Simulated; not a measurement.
Cr2 at 6 levels of theory: results, times and hardware

Cr2 has 2 atoms, and is taken here with a charge of +1 and with spin multiplicity 2. A run at the B2PLYP/def2-TZVPP level (128 basis functions) took 85 s, on 2 threads of an AMD EPYC 7R13 (Zen 3). Every run below took under five minutes.

Neighbour distances: Cr–Cr 1.54 Å. Single points, run with an electronic-structure code. Settings: def2-TZVPP (128 functions); unrestricted. Each one ran with 2 threads of an AMD EPYC 7R13 (Zen 3).

Method     Energy (hartree)  Wall time  Notes
PBE-D4     −2088.19194       28 s
r²SCAN-D4  −2088.55499       97 s
B3LYP-D4   −2088.62534       54 s
PBE0-D4    −2088.14427       55 s
ωB97M-V    −2088.41518       2.5 min
B2PLYP     −2088.24594       85 s       10 frozen orbitals

No ratio to PBE-D4 is drawn for the higher levels, because of searches for a lower state. ⟨S²⟩ of the unrestricted determinant reaches 3.48, against 0.75 for a pure spin state.

The B2PLYP run was launched with:
    dft run in.yaml --threads 2 --pin off --events-out ev --progress --plain --max-ram 32768MiB --backend cpu

Times are wall-clock times, each measured once on a host shared with other jobs, which makes it rough. The times of the program are those of a development build of December 2026. Unless noted, its times include a search for a lower state from other starts. Results belong to these settings; their convergence is not shown here.
